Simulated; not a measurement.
# C4H5BCl2O at 2 levels of theory: results, times and hardware

C4H5BCl2O (SMILES CC(=O)C=CB(Cl)Cl) has 13 atoms, and is taken here as neutral and with spin multiplicity 1. A run at the r²SCAN-D4/def2-SVP level (145 basis functions) finished in 2.3 s, on 4 threads of an Arm Neoverse V2.

Neighbour distances include: B–Cl 1.72 Å, C–O 1.20 Å, C–C 1.34 to 1.51 Å, B–C 1.56 Å. Single points, computed with an electronic-structure code. Hardware for each run: 4 threads of an Arm Neoverse V2.
- r²SCAN-D4 (def2-SVP, 145 functions; no search from other starts): 2.3 s; energy −1175.29388 hartree
- HF (STO-3G, 53 functions): 0.20 s; energy −1159.94153 hartree

No ratio is drawn from the two times, since the runs differ in settings.

The r²SCAN-D4/def2-SVP run was launched with `dft run input.yaml --threads 4 --pin off --max-ram 7830MiB --events-out events.jsonl --progress --plain --runs-dir runs`.

Each time is the wall time of a single run on a host shared with other jobs, which makes it rough. The program was a development build of December 2026, and later builds may differ in speed. Unless noted, its times include a search for a lower state from other starts. The results hold for the settings shown, and need not be converged.
